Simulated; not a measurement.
# The cost of calculations on YbSe2

The system is a crystal of composition YbSe2. A run at the r²SCAN level (6 atoms, 10×10×6 k mesh) needed 13 min, on 2 threads of an Arm Neoverse N1.

Cell: 6 atoms, space group P4/nmm, edges of 3.993, 3.993 and 8.823 Å, angles of 90°, 23.45 Å³ per atom. Single points with forces and stress, computed with an electronic-structure code.

| Method | Basis | k mesh | Gap (eV) | Pressure (GPa) | Largest force (eV/Å) | Net moment (μB) | Wall time | Hardware | Notes |
| --- | --- | --- | --- | --- | --- | --- | --- | --- | --- |
| PBE | PAW, 420 eV | 7×7×3 | none | −0.6 | 0.008 | 0.69 | 30 s | 2 threads, Arm Neoverse V2 | spin-polarised; also fields on a grid |
| r²SCAN | PAW, 500 eV | 10×10×6 | none | −2.0 | 0.084 | – | 13 min | 2 threads, Arm Neoverse N1 | no spin polarisation; also analysis of states |

No ratio is drawn from the two times, since the runs differ in hardware and settings.

The r²SCAN run was launched with `dft run input.yaml --threads 2 --pin off --max-ram 5120MiB --backend cpu --events-out ev --progress --plain --runs-dir out`.

Times are wall-clock times, each measured once on a host shared with other jobs, which makes it rough. The program was a development build of December 2026, and later builds may differ in speed. With spin, its times can include a search for a lower state. The results hold for the settings shown, and need not be converged.
